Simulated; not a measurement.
# The cost of calculations on GeH2SO

GeH2SO (SMILES [OH][GeH]=[S]) has 5 atoms, and is taken here as neutral and with spin multiplicity 1. A run at the CCSD(T)/def2-TZVPP level (149 basis functions) finished in 47 s, on 1 thread of an Arm Neoverse V1.

Neighbour distances: Ge–S 2.03 Å, Ge–O 1.77 Å, Ge–H 1.53 Å, O–H 0.97 Å. Single points, run with an electronic-structure code. Each run used 1 thread of an Arm Neoverse V1.
- PBE0 (def2-TZVPD, 158 functions; also forces): 6.9 s; energy −2551.22411 hartree, HOMO–LUMO gap 5.12 eV, dipole 1.91 D
- CCSD(T) (def2-TZVPP, 149 functions; 15 frozen orbitals): 47 s; energy −2549.70790 hartree, correlation energy −0.70081 hartree

No ratio is drawn from the two times, since the runs differ in settings.

Another geometry was used too. Neighbour distances: Ge–S 2.05 Å, Ge–O 1.73 Å, Ge–H 1.53 Å, O–H 0.96 Å. Single point, run with an electronic-structure code. Settings: def2-SVP (74 functions); no search from other starts. r²SCAN-D4 took 1.7 s on 1 thread of an Arm Neoverse V1. Result: energy −2551.13822 hartree.

The CCSD(T)/def2-TZVPP run was launched with `dft run input.yaml --threads 1 --pin off --max-ram 2610MiB --events-out events.jsonl --progress --plain --runs-dir runs`.

Each time is the wall time of a single run on a shared host, where other jobs can slow it. The times of the program are those of a development build of December 2026. Unless noted, its times include a search for a lower state from other starts. Results belong to these settings; their convergence is not shown here.
